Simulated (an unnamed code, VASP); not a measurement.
PtS2 at 2 levels of theory: results, times and hardware

The system is a crystal of composition PtS2. A relaxation of cell and atoms at the r²SCAN+rVV10 level (6 atoms, 6×6×6 k mesh) finished in 3.6 min in the unnamed code, on 2 threads of an Intel Xeon at 2.5 GHz (Skylake/Cascade Lake).

Starting cell: 6 atoms, space group Ibam, edges of 5.679 Å, angles of 132.8°, 95.7° and 102.7°, 20.47 Å³ per atom. Relaxation of cell and atoms, run with the unnamed code. Settings: plane waves to 500 eV with PAW; a 6×6×6 k mesh; no spin polarisation. r²SCAN+rVV10 took 3.6 min on 2 threads of an Intel Xeon at 2.5 GHz (Skylake/Cascade Lake). Result: relaxed volume 20.34 Å³/atom, gap 0.13 eV.

The cell is the same as at the start above. Single point with forces, stress and fields on a grid, computed with VASP 6.6.1. Settings: plane waves to 520 eV with PAW (Pt, S); a 6×6×6 k mesh; no spin polarisation; PBEsol. Result: no gap, pressure −0.1 GPa, largest force 0.046 eV/Å.

A busy host probably lengthened the run of PBEsol.

The r²SCAN+rVV10 run was launched with:
    dft run input.yaml --threads 2 --pin off --max-ram 2211MiB --backend cpu --events-out ev --progress --plain --runs-dir out

Times are wall-clock times, each measured once on a host shared with other jobs, which makes it rough. The times of the unnamed code are those of a development build of December 2026. Gaps are read on the k mesh, which can miss the band edges. The results hold for the settings shown, and need not be converged.
